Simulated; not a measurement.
Timings for Si2H2ClF3: r²SCAN, CCSD(T) and more

Si2H2ClF3 (SMILES F[SiH2][Si](F)(F)Cl) has 8 atoms, and is taken here as neutral and with spin multiplicity 1. A run at the CCSD(T)/def2-SVP level (106 basis functions) took 6.3 s, on 2 threads of an Intel Xeon Platinum 8581C (Emerald Rapids). Every run below took under ten seconds.

Neighbour distances: Si–Cl 2.04 Å, Si–Si 2.33 Å, Si–F 1.61 to 1.63 Å, Si–H 1.49 Å. Single points, computed with an electronic-structure code. Hardware for each run: 2 threads of an Intel Xeon Platinum 8581C (Emerald Rapids).

Method   Basis                       Energy (hartree)  Correlation energy (hartree)  HOMO–LUMO gap (eV)  Dipole (D)  Wall time  Notes
PBE0     def2-SVPD (160 functions)   −1338.93551       –                             7.81                1.84        3.9 s      also forces
MP2      def2-TZVPP (247 functions)  −1338.44075       −1.16504                      –                   –           6.0 s      18 frozen orbitals
CCSD(T)  def2-SVP (106 functions)    −1337.42586       −0.92195                      –                   –           6.3 s      18 frozen orbitals

No ratio to PBE0/def2-SVPD is drawn for MP2/def2-TZVPP or CCSD(T)/def2-SVP, since the runs differ in settings.

Another geometry was used too. Neighbour distances: Si–Cl 1.99 Å, Si–Si 2.29 Å, Si–F 1.60 to 1.61 Å, Si–H 1.46 Å. Single point, run with an electronic-structure code. Settings: def2-SVP (106 functions); no search from other starts. r²SCAN-D4 took 1.1 s on 2 threads of an Intel Xeon Platinum 8581C (Emerald Rapids). Result: energy −1339.36430 hartree, HOMO–LUMO gap 6.23 eV.

The CCSD(T)/def2-SVP run was launched with:
    dft run input.yaml --threads 2 --pin off --max-ram 4350MiB --events-out events.jsonl --progress --plain --runs-dir runs

Times are wall-clock times, each measured once on a host shared with other jobs, which makes it rough. The program was a development build of December 2026, and later builds may differ in speed. Unless noted, its times include a search for a lower state from other starts. The results hold for the settings shown, and need not be converged.
